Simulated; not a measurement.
# LaPtIn at 3 levels of theory: results, times and hardware

The system is a crystal of composition LaPtIn. A relaxation of cell and atoms at the r²SCAN level (9 atoms, 6×6×8 k mesh) took 3.6 min, on 4 threads of an Intel Xeon Platinum 8488C (Sapphire Rapids).

Starting cell: 9 atoms, space group P-62m, edges of 7.721, 7.721 and 4.184 Å, angles of 90°, 90° and 120°, 24.00 Å³ per atom. Relaxations of cell and atoms, computed with an electronic-structure code. Settings: no spin polarisation.
- PBE (plane waves to 420 eV with PAW; 6×6×10 mesh): 7.3 min on 1 thread of an Arm Neoverse V2; relaxed volume 24.35 Å³/atom, no gap
- PBEsol (plane waves to 420 eV with PAW; 9×9×12 mesh; also fields on a grid): 8.2 min on 2 threads of a virtual AMD Turin (Zen 5); relaxed volume 23.20 Å³/atom, no gap
- r²SCAN (plane waves to 500 eV with PAW; 6×6×8 mesh; also fields on a grid): 3.6 min on 4 threads of an Intel Xeon Platinum 8488C (Sapphire Rapids); relaxed volume 23.99 Å³/atom, no gap

No ratio to PBE is drawn for r²SCAN, since the runs differ in hardware and settings.

The r²SCAN run was launched with `dft run input.yaml --threads 4 --pin off --max-ram 10240MiB --backend cpu --events-out ev --progress --plain --runs-dir out`.

Times are wall-clock times, each measured once on a shared host, where other jobs can slow it. The program was a development build of December 2026, and later builds may differ in speed. Results belong to these settings; their convergence is not shown here.
